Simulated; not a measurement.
# The cost of calculations on C3H12B8

C3H12B8 has 23 atoms, and is taken here as neutral and with spin multiplicity 3, which need not be its ground state. A run at the PBE0-D4/def2-TZVP level (413 basis functions) took 27 s, on 4 threads of an Intel Xeon 6975P-C (Granite Rapids). Every run below took under a minute.

Neighbour distances include: C–C 1.52 Å, B–C 1.66 to 1.73 Å, B–B 1.77 to 1.84 Å, C–H 1.10 Å. Single points, run with an electronic-structure code. Settings: def2-TZVP (413 functions); unrestricted; no search from other starts. Hardware for each run: 4 threads of an Intel Xeon 6975P-C (Granite Rapids).

| Method | Energy (hartree) | Wall time | Notes |
| --- | --- | --- | --- |
| PBE-D4 | −319.89041 | 11 s | started from an earlier run |
| r²SCAN-D4 | −320.15947 | 18 s | started from an earlier run |
| PBE0-D4 | −319.95959 | 27 s |  |

No ratio to PBE-D4 is drawn for r²SCAN-D4 or PBE0-D4, because of different settings or a start from an earlier run.

The PBE0-D4 run was launched with `dft run in.yaml --threads 4 --pin off --events-out ev --progress --plain --max-ram 6963MiB`.

Times are wall-clock times, each measured once on a host shared with other jobs, which makes it rough. The program was a development build of December 2026, and later builds may differ in speed. The results hold for the settings shown, and need not be converged.
